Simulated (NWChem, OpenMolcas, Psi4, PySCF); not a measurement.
# C3H7B at 15 levels of theory: results, times and hardware

C3H7B (SMILES C=CBC) has 11 atoms, and is taken here as neutral and with spin multiplicity 1.

Neighbour distances: C–C 1.34 Å, B–C 1.54 to 1.56 Å, C–H 1.09 to 1.10 Å, B–H 1.20 Å. Single points, run with Psi4 1.11. Settings: 6-31G* (70 functions).

| Method | Energy (hartree) | Correlation energy (hartree) | HOMO–LUMO gap (eV) | Dipole (D) | Wall time | Hardware | Notes |
| --- | --- | --- | --- | --- | --- | --- | --- |
| BLYP | −143.25611 | – | 4.58 | 0.85 | 24 s | 1 thread, Intel Xeon Platinum 8259CL (Cascade Lake) | also forces |
| PBE | −143.12523 | – | 4.61 | 0.86 | 28 s | 1 thread, Intel Xeon Platinum 8259CL (Cascade Lake) | also forces |
| TPSS | −143.37933 | – | 4.77 | 0.87 | 71 s | 1 thread, Intel Xeon Platinum 8259CL (Cascade Lake) | also forces |
| r²SCAN | −143.24362 | – | 5.06 | 0.84 | 63 s | 1 thread, Intel Xeon Platinum 8259CL (Cascade Lake) | also forces |
| HF | −142.33822 | – | 12.92 | 0.78 | 6.0 s | 1 thread, Intel Xeon Platinum 8259CL (Cascade Lake) | also forces |
| B3LYP | −143.35751 | – | 6.25 | 0.82 | 19 s | 1 thread, Intel Xeon Platinum 8488C (Sapphire Rapids) | also forces |
| BHLYP | −143.25912 | – | 8.76 | 0.79 | 23 s | 1 thread, Intel Xeon Platinum 8259CL (Cascade Lake) | also forces |
| CAM-B3LYP | −143.25151 | – | 9.20 | 0.79 | 34 s | 1 thread, Intel Xeon Platinum 8259CL (Cascade Lake) | also forces |
| DSD-PBEP86 | −142.97931 | – | – | – | 13 s | 1 thread, Intel Xeon Platinum 8488C (Sapphire Rapids) | 4 frozen orbitals; density fitting for correlation |
| MP2 | −142.78829 | −0.45006 | – | – | 5.1 s | 1 thread, Intel Xeon Platinum 8259CL (Cascade Lake) | 4 frozen orbitals |
| MP3 | −142.82822 | −0.49000 | – | – | 4.5 s | 1 thread, Intel Xeon Platinum 8488C (Sapphire Rapids) | 4 frozen orbitals |
| CCSD(T) | −142.85368 | −0.51546 | – | – | 21 s | 1 thread, Intel Xeon Platinum 8259CL (Cascade Lake) | 4 frozen orbitals |

At the same numerical settings on the same kind of machine, TPSS took about 3.0 times as long as BLYP, and CAM-B3LYP about 1.4 times. No ratio to BLYP is drawn for some of the others, since the runs differ in hardware or settings. MP2 gives 87 % of the correlation energy of CCSD(T).

The geometry is the same as above. Single points, run with OpenMolcas 26.06. Settings: 6-31G* (70 functions). Hardware for each run: 1 thread of an Intel Xeon 6975P-C (Granite Rapids).

| Method | Energy (hartree) | Correlation energy (hartree) | HOMO–LUMO gap (eV) | Dipole (D) | Notes |
| --- | --- | --- | --- | --- | --- |
| PBE | −143.12523 | – | 4.61 | 0.86 | also forces |
| r²SCAN | −143.24361 | – | 5.06 | 0.84 | also forces |
| HF | −142.33822 | – | 12.92 | 0.78 | also forces |
| B3LYP | −143.35751 | – | 6.25 | 0.82 | also forces |
| B2PLYP | −143.15663 | – | – | – | 4 frozen orbitals |
| MP2 | −142.78829 | −0.45006 | – | – | 4 frozen orbitals |
| CCSD(T) | −142.85368 | −0.51546 | – | – | 4 frozen orbitals |

MP2 gives 87 % of the correlation energy of CCSD(T).

The geometry is the same as above. Single points, computed with PySCF 2.14.0. Each run used 1 thread of an Intel Xeon at 2.7 GHz.

| Method | Basis | Energy (hartree) | Correlation energy (hartree) | HOMO–LUMO gap (eV) | Dipole (D) | Notes |
| --- | --- | --- | --- | --- | --- | --- |
| PBE | cc-pVTZ (218 functions) | −143.18358 | – | 4.57 | 0.82 | also forces |
| TPSS | def2-TZVP (166 functions) | −143.43560 | – | 4.74 | 0.81 | also forces |
| HF | def2-SVP (91 functions) | −142.23933 | – | 12.74 | 0.75 | also forces |
| PBE0 | def2-SVP (91 functions) | −143.05945 | – | 6.66 | 0.80 | also forces |
| MP2 | 3-21G (50 functions) | −141.86836 | −0.31431 | – | – | 4 frozen orbitals; also forces |
| CCSD | cc-pVDZ (91 functions) | −142.89864 | −0.54620 | – | – | 4 frozen orbitals |

The geometry is the same as above. Single points, run with NWChem 7.3.0. Settings: 6-31G* (70 functions). Each run used 1 thread of an Intel Xeon at 2.3 GHz.

| Method | Energy (hartree) | Correlation energy (hartree) | HOMO–LUMO gap (eV) | Dipole (D) | Notes |
| --- | --- | --- | --- | --- | --- |
| PBE | −143.12523 | – | 4.61 | 0.86 | also forces |
| HF | −142.33822 | – | 12.92 | 0.78 | also forces |
| B3LYP | −143.35751 | – | 6.26 | 0.82 | also forces |
| MP2 | −142.78829 | −0.45006 | – | – | 4 frozen orbitals; also forces |
| CCSD(T) | −142.85368 | −0.51546 | – | – | 4 frozen orbitals |

MP2 gives 87 % of the correlation energy of CCSD(T).

The CCSD/cc-pVDZ run was launched with `OMP_NUM_THREADS=1 python input.py`.

Times are wall-clock times, each measured once on a shared host, where other jobs can slow it. Results belong to these settings; their convergence is not shown here.
